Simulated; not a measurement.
# Timings for CHNaSiTe: HF and r²SCAN

CHNaSiTe has 5 atoms, and is taken here as neutral and with spin multiplicity 1. A run at the r²SCAN-D4/def2-SVP level (78 basis functions) finished in 3.6 s, on 1 thread of an Arm Neoverse V1.

Neighbour distances include: Na–Te 3.08 Å, C–Te 1.98 Å, Na–Si 2.87 Å, Si–C 1.75 Å. Single points, computed with an electronic-structure code. Each run used 1 thread of an Arm Neoverse V1.
- r²SCAN-D4 (def2-SVP, 78 functions; no search from other starts; core potential): 3.6 s; energy −758.17925 hartree
- HF (STO-3G, 51 functions): 2.1 s; energy −7030.25844 hartree

No cost ratio is given, since the runs differ in settings.

The r²SCAN-D4/def2-SVP run was launched with `dft run input.yaml --threads 1 --pin off --max-ram 2610MiB --events-out events.jsonl --progress --plain --runs-dir runs`.

Times are wall-clock times, each measured once on a host shared with other jobs, which makes it rough. The times of the program are those of a development build of December 2026. Unless noted, its times include a search for a lower state from other starts. The results hold for the settings shown, and need not be converged.
